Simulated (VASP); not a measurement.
# AcI at 4 levels of theory: results, times and hardware

The system is a crystal of composition AcI. A run at the HSE06 level (4 atoms, 6×6×2 k mesh) needed 31 min in VASP, with 4 MPI ranks on an Intel Xeon Platinum 8488C (Sapphire Rapids).

Cell: 4 atoms, space group P6_3/mmc, edges of 4.064, 4.064 and 10.526 Å, angles of 90°, 90° and 120°, 37.64 Å³ per atom. Single points with forces and stress, run with VASP 6.6.1. Settings: no spin polarisation.

| Method | Basis | k mesh | Gap (eV) | Pressure (GPa) | Wall time | Hardware | Notes |
| --- | --- | --- | --- | --- | --- | --- | --- |
| LDA | PAW (Ac, I), 500 eV | 10×10×4 | none | −3.5 | 1.7 min | 1 MPI rank, AMD EPYC (Zen 5) | also fields on a grid |
| PBEsol | PAW (Ac, I), 500 eV | 10×10×4 | none | −2.3 | 1.9 min | 1 MPI rank, AMD EPYC (Zen 5) | also fields on a grid |
| r²SCAN | PAW (Ac, I), 800 eV | 10×10×4 | none | 0.2 | 21 min | 1 MPI rank, AMD EPYC (Zen 5) |  |
| HSE06 | PAW (Ac, I), 400 eV | 6×6×2 | none | −0.6 | 31 min | 4 MPI ranks, Intel Xeon Platinum 8488C (Sapphire Rapids) | also fields on a grid |

No ratio to LDA is drawn for r²SCAN or HSE06, since the runs differ in hardware or settings. The times of r²SCAN and HSE06 include a first step with PBE, which took 4.5 min and 18 s. A busy host probably lengthened the run of HSE06.

Each step of the HSE06 run was launched with `mpirun -np 4 vasp_std > vasp.out`.

Times are wall-clock times, each measured once on a shared host, where other jobs can slow it. The results hold for the settings shown, and need not be converged.
